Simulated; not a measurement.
# How long does CCSD(T) take for CH3AgF?

CH3AgF has 6 atoms, and is taken here with a charge of +1 and with spin multiplicity 1. A run at the CCSD(T)/def2-TZVPPD level (184 basis functions) took 67 s, on 4 threads of an Arm Neoverse V2. Every run below took under five minutes.

Neighbour distances: Ag–F 2.27 Å, C–F 1.43 Å, C–H 1.09 Å. Single points, computed with an electronic-structure code. Settings: core potential. Hardware for each run: 4 threads of an Arm Neoverse V2.

| Method | Basis | Energy (hartree) | Correlation energy (hartree) | HOMO–LUMO gap (eV) | Wall time | Notes |
| --- | --- | --- | --- | --- | --- | --- |
| PBE-D4 | def2-TZVPPD (184 functions) | −286.37684 | – | – | 1.2 s |  |
| revPBE-D4 | def2-TZVPPD (184 functions) | −286.54071 | – | – | 1.2 s |  |
| B97M-V | def2-TZVPPD (184 functions) | −286.47534 | – | – | 6.0 s |  |
| r²SCAN-D4 | def2-TZVPPD (184 functions) | −286.49966 | – | – | 2.5 s |  |
| B3LYP-D4 | def2-TZVPPD (184 functions) | −286.58528 | – | – | 1.8 s |  |
| PBE0-D4 | def2-TZVPPD (184 functions) | −286.37565 | – | 6.27 | 1.4 s |  |
| ωB97M-V | def2-TZVPPD (184 functions) | −286.41405 | – | – | 5.5 s |  |
| B2PLYP | def2-TZVPPD (184 functions) | −286.35263 | – | – | 3.0 s | 2 frozen orbitals |
| MP2 | def2-QZVPPD (316 functions) | −286.18828 | −1.16804 | – | 7.0 s | 2 frozen orbitals |
| CCSD(T) | def2-TZVPPD (184 functions) | −286.08987 | −1.07690 | – | 67 s | 2 frozen orbitals |

At the same numerical settings on the same kind of machine, ωB97M-V/def2-TZVPPD took about 4.6 times as long as PBE-D4/def2-TZVPPD, B2PLYP/def2-TZVPPD about 2.5 times and CCSD(T)/def2-TZVPPD about 55 times. No ratio to PBE-D4/def2-TZVPPD is drawn for MP2/def2-QZVPPD, since the runs differ in settings.

The CCSD(T)/def2-TZVPPD run was launched with `dft run in.yaml --threads 4 --pin off --events-out ev --progress --plain --max-ram 9574MiB`.

Times are wall-clock times, each measured once on a shared host, where other jobs can slow it. The program was a development build of December 2026, and later builds may differ in speed. Unless noted, its times include a search for a lower state from other starts. The results hold for the settings shown, and need not be converged.
